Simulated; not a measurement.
# How long does HSE06 take for Ga14Al10N24?

The system is an interface cell of composition Ga14Al10N24. A run at the HSE06 level (48 atoms, 3×4×1 k mesh) needed 74 s, on one NVIDIA H100 GPU and 4 threads of an AMD EPYC 7R13 (Zen 3). Every run below took under five minutes.

Cell: 48 atoms, edges of 5.073, 3.114 and 32.990 Å, angles of 90°. Single points with forces, populations and analysis of states, run with an electronic-structure code. Settings: a 3×4×1 k mesh; no spin polarisation. Each run used one NVIDIA H100 GPU and 4 threads of an AMD EPYC 7R13 (Zen 3).

| Method | Basis | Gap (eV) | Largest force (eV/Å) | Wall time | Notes |
| --- | --- | --- | --- | --- | --- |
| r²SCAN | PAW, 500 eV | 2.74 | 0.080 | 24 s |  |
| HSE06 | PAW, 420 eV | 3.62 | 0.065 | 74 s | also fields on a grid |

No cost ratio is given, since the runs differ in settings.

The HSE06 run was launched with `dft run in.yaml --threads 4 --pin off --max-ram 61750MiB --runs-dir r --events-out ev --progress --plain --backend cuda --devices 0, --max-vram 37GiB`.

Each time is the wall time of a single run on a shared host, where other jobs can slow it. Other jobs may have used the GPU too. The program was a development build of December 2026, and later builds may differ in speed. Gaps lie between the cell's highest filled and lowest empty level on the k mesh. Results belong to these settings; their convergence is not shown here.
